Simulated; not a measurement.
# The cost of calculations on C8H16

C8H16 (SMILES CC1CCCC(C)C1) has 24 atoms, and is taken here as neutral and with spin multiplicity 3, which need not be its ground state. A run at the B97/aug-pcseg-2 level (736 basis functions) needed 81 s, on one NVIDIA H100 GPU and 4 threads of an AMD EPYC 7R13 (Zen 3). Every run below took under five minutes.

Neighbour distances: C–C 1.52 to 1.53 Å, C–H 1.09 to 1.10 Å. Single points with forces, computed with an electronic-structure code.
- B97 (aug-pcseg-2, 736 functions; restricted open-shell): 81 s on one NVIDIA H100 GPU and 4 threads of an AMD EPYC 7R13 (Zen 3); energy −314.24353 hartree, dipole 3.55 D
- B2PLYP (6-31G*, 144 functions; 8 frozen orbitals; unrestricted): 59 s on 4 threads of an AMD EPYC 7R13 (Zen 3); energy −313.74187 hartree

No cost ratio is given, since the runs differ in hardware and settings.

The B97/aug-pcseg-2 run was launched with `dft run in.yaml --threads 4 --pin off --events-out ev --progress --plain --max-ram 46080MiB --backend cuda --devices 0, --max-vram 37GiB`.

Each time is the wall time of a single run on a host shared with other jobs, which makes it rough. Other jobs may have used the GPU too. The times of the program are those of a development build of December 2026. Unless noted, its times include a search for a lower state from other starts. Results belong to these settings; their convergence is not shown here.
